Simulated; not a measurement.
# C2H4BFSi at 9 levels of theory: results, times and hardware

C2H4BFSi has 9 atoms, and is taken here with a charge of +1 and with spin multiplicity 2. A run at the CCSD(T)/cc-pVDZ level (94 basis functions) needed 2.7 min, on 1 thread of an Arm Neoverse V1.

Neighbour distances include: B–Si 1.99 Å, C–F 1.31 Å, C–C 1.33 Å, B–C 1.46 to 1.50 Å. Single points, computed with an electronic-structure code. Settings: cc-pVDZ (94 functions); unrestricted. Hardware for each run: 1 thread of an Arm Neoverse V1.

| Method | Energy (hartree) | Correlation energy (hartree) | Wall time | Notes |
| --- | --- | --- | --- | --- |
| BLYP | −492.29984 | – | 18 s |  |
| PBE | −491.97284 | – | 17 s |  |
| r²SCAN | −492.22356 | – | 45 s |  |
| HF | −490.68019 | – | 25 s |  |
| B3LYP | −492.37179 | – | 36 s |  |
| BHLYP | −492.24096 | – | 33 s |  |
| PBE0 | −492.00304 | – | 32 s |  |
| MP2 | −491.27197 | −0.59179 | 23 s | 9 frozen orbitals |
| CCSD(T) | −491.34686 | −0.66667 | 2.7 min | 9 frozen orbitals |

No ratio to PBE is drawn for the higher levels, because of different settings or searches for a lower state. MP2 gives 89 % of the correlation energy of CCSD(T). The T1 diagnostic reaches 0.050, so coupled cluster is less dependable here than usual.

The CCSD(T) run was launched with `dft run job.yaml --threads 1 --pin off --max-ram 2610MiB --events-out events.jsonl --progress --plain --runs-dir runs`.

Times are wall-clock times, each measured once on a host shared with other jobs, which makes it rough. The times of the program are those of a development build of December 2026. Unless noted, its times include a search for a lower state from other starts. The results hold for the settings shown, and need not be converged.
